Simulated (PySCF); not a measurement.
How long does B3LYP take for EuF3?

EuF3 has 4 atoms, and is taken here with a charge of −1 and with spin multiplicity 1. A run at the B3LYP level (73 basis functions) needed 3.1 s in PySCF, on 2 threads of an Arm Neoverse V1, building on an earlier run. Every run below took under a minute.

Neighbour distances: Eu–F 2.23 Å. Single points with forces, computed with PySCF 2.14.0. Settings: Eu lcecp-0-SVP with ECP53, F def2-SVP (73 functions); density fitting; 7 f electrons in the core, outside the multiplicity; started from an earlier run. Each run used 2 threads of an Arm Neoverse V1.

Method  Energy (hartree)  HOMO–LUMO gap (eV)  Wall time
PBE     −328.63936        3.85                4.6 s
M06-L   −328.88146        4.71                12 s
HF      −327.28732        12.53               1.6 s
B3LYP   −328.92479        5.65                3.1 s

No ratio to PBE is drawn for M06-L or B3LYP, because of a start from an earlier run.

The B3LYP run was launched with:
    OMP_NUM_THREADS=2 python run.py

Times are wall-clock times, each measured once on a shared host, where other jobs can slow it. The results hold for the settings shown, and need not be converged.
